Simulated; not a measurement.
The cost of calculations on Ga2F

Ga2F has 3 atoms, and is taken here as neutral and with spin multiplicity 4, which need not be its ground state. A run at the CCSDT(Q)/cc-pVDZ level (68 basis functions) finished in 94 s, on 1 thread of an Arm Neoverse V2.

Neighbour distances: Ga–Ga 2.87 Å, Ga–F 2.02 Å. Single points, computed with an electronic-structure code. Settings: cc-pVDZ (68 functions); unrestricted. Each one ran with 1 thread of an Arm Neoverse V2.

Method    Energy (hartree)  Correlation energy (hartree)  Wall time  Notes
BLYP      −3949.55668       –                             11 s
PBE       −3948.74218       –                             11 s
r²SCAN    −3949.34639       –                             32 s
HF        −3945.83514       –                             7.0 s
B3LYP     −3949.50752       –                             11 s
PBE0      −3948.80966       –                             10 s
ωB97M-V   −3949.17490       –                             43 s
B2PLYP    −3948.50688       –                             11 s       29 frozen orbitals
MP2       −3946.09091       −0.25578                      8.5 s      29 frozen orbitals
RPA@PBE   −3946.22134       −0.47658                      22 s       29 frozen orbitals
CCSD(T)   −3946.11841       −0.28328                      35 s       29 frozen orbitals
CCSDT(Q)  −3946.12511       −0.28997                      94 s       29 frozen orbitals

No ratio to PBE is drawn for the higher levels, because of searches for a lower state. CCSDT(Q) lies 6.70 millihartree below CCSD(T). The T1 diagnostic reaches 0.089, so coupled cluster is less dependable here than usual.

The CCSDT(Q) run was launched with:
    dft run in.yaml --threads 1 --pin off --events-out ev --progress --plain --max-ram 2393MiB

Times are wall-clock times, each measured once on a shared host, where other jobs can slow it. The program was a development build of December 2026, and later builds may differ in speed. Unless noted, its times include a search for a lower state from other starts. Results belong to these settings; their convergence is not shown here.
